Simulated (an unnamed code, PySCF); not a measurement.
The cost of calculations on C2H9OPSi

C2H9OPSi (SMILES C[Si](C)(O)P) has 14 atoms, and is taken here as neutral and with spin multiplicity 1. A run at the CCSD(T)/def2-TZVPP level (303 basis functions) finished in 14 min in the unnamed code, on 4 threads of an Arm Neoverse V2.

Neighbour distances include: Si–P 2.25 Å, Si–O 1.66 Å, Si–C 1.87 Å, P–H 1.42 Å. Single points, run with the unnamed code. Each run used 4 threads of an Arm Neoverse V2.

Method      Basis                       Energy (hartree)  Correlation energy (hartree)  HOMO–LUMO gap (eV)  Dipole (D)  Wall time  Notes
LDA         def2-TZVPP (303 functions)  −784.11749        –                             5.50                –           1.6 s
revPBE-D4   def2-TZVPP (303 functions)  −787.71984        –                             5.62                –           2.7 s
B97M-V      def2-TZVPP (303 functions)  −787.68774        –                             6.09                –           12 s
r²SCAN-D4   def2-TZVPP (303 functions)  −787.72972        –                             6.24                2.65        6.5 s      also forces
HSE06-D4    def2-TZVPP (303 functions)  −787.41983        –                             6.77                –           4.5 s
PBE0-D4     def2-TZVPP (303 functions)  −787.44297        –                             7.54                –           4.2 s
r²SCANh-D4  def2-TZVPP (303 functions)  −787.71971        –                             6.96                –           7.5 s
B2PLYP      def2-TZVPP (303 functions)  −787.49086        –                             –                   –           8.0 s      13 frozen orbitals
MP2         def2-QZVPP (581 functions)  −786.64995        −0.94460                      –                   –           35 s       13 frozen orbitals
RPA@PBE     def2-TZVPP (303 functions)  −787.11094        −1.49216                      –                   –           8.0 s      13 frozen orbitals
CCSD(T)     def2-TZVPP (303 functions)  −786.65504        −0.97617                      –                   –           14 min     13 frozen orbitals

On like hardware and at like settings, B2PLYP/def2-TZVPP took about 4.9 times as long as LDA/def2-TZVPP, RPA@PBE/def2-TZVPP about 4.9 times and CCSD(T)/def2-TZVPP about 520 times. No ratio to LDA/def2-TZVPP is drawn for r²SCAN-D4/def2-TZVPP or MP2/def2-QZVPP, since the runs differ in settings.

Neighbour distances include: Si–P 2.25 Å, Si–O 1.66 Å, Si–C 1.87 Å, P–H 1.42 Å. Single points, computed with PySCF 2.14.0. Hardware for each run: 1 thread of an Intel Xeon at 2.5 GHz (Skylake/Cascade Lake).

Method  Basis                     Energy (hartree)  HOMO–LUMO gap (eV)  Dipole (D)  Notes
TPSS    cc-pVDZ (123 functions)   −787.83124        6.19                2.68        also forces
HF      def2-SVP (123 functions)  −785.26495        13.61               2.98        also forces
PBE0    def2-SVP (123 functions)  −787.02046        7.99                2.86        also forces
B2PLYP  6-31G** (123 functions)   −787.29984        –                   –           13 frozen orbitals

The CCSD(T)/def2-TZVPP run was launched with:
    dft run in.yaml --threads 4 --pin off --events-out ev --progress --plain --max-ram 10444MiB

Times are wall-clock times, each measured once on a host shared with other jobs, which makes it rough. The times of the unnamed code are those of a development build of December 2026. Unless noted, its times include a search for a lower state from other starts. The results hold for the settings shown, and need not be converged.
